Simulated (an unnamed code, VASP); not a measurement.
# GaAl3N4 at 5 levels of theory: results, times and hardware

The system is a crystal of composition GaAl3N4. A run at the HSE06 level (8 atoms, 6×6×4 k mesh) finished in 3.1 min in the unnamed code, on 4 threads of an Arm Neoverse V1.

Cell: 8 atoms, space group Cm, edges of 5.392, 5.392 and 5.388 Å, angles of 99.6°, 99.6° and 33.6°, 10.66 Å³ per atom. Single points with forces, stress and bands on a path, computed with the unnamed code. Settings: no spin polarisation. Hardware for each run: 4 threads of an Arm Neoverse V1.
- PBE (plane waves to 420 eV with PAW; 8×8×6 mesh; also fields on a grid): 11 s; gap 3.28 eV, pressure 5.0 GPa, largest force 0.089 eV/Å
- r²SCAN (plane waves to 500 eV with PAW; 8×8×6 mesh): 21 s; gap 3.83 eV, pressure 0.0 GPa, largest force 0.001 eV/Å
- HSE06 (plane waves to 420 eV with PAW; 6×6×4 mesh): 3.1 min; gap 4.45 eV, pressure −0.5 GPa, largest force 0.036 eV/Å
- PBE0 (plane waves to 420 eV with PAW; 6×6×4 mesh): 3.1 min; gap 5.18 eV, pressure −0.6 GPa, largest force 0.037 eV/Å

No ratio to PBE is drawn for r²SCAN, HSE06 or PBE0, since the runs differ in settings.

Starting cell: 8 atoms, space group Pm, edges of 5.038, 3.125 and 5.411 Å, angles of 90°, 10.65 Å³ per atom. Relaxations of cell and atoms, computed with VASP 6.6.1. Settings: plane waves to 600 eV with PAW (Al, Ga_d, N); a 6×8×4 k mesh; no spin polarisation.
- LDA: relaxed volume 10.46 Å³/atom, gap 3.75 eV
- r²SCAN: relaxed volume 10.65 Å³/atom, gap 4.15 eV

The cell relaxes to 10.65 Å³ per atom with r²SCAN, against 10.46 with LDA.

The HSE06 run was launched with `dft run input.yaml --threads 4 --pin off --max-ram 6451MiB --backend cpu --events-out ev --progress --plain --runs-dir out`.

Times are wall-clock times, each measured once on a shared host, where other jobs can slow it. The times of the unnamed code are those of a development build of December 2026. Gaps are read on the k mesh, which can miss the band edges. The results hold for the settings shown, and need not be converged.
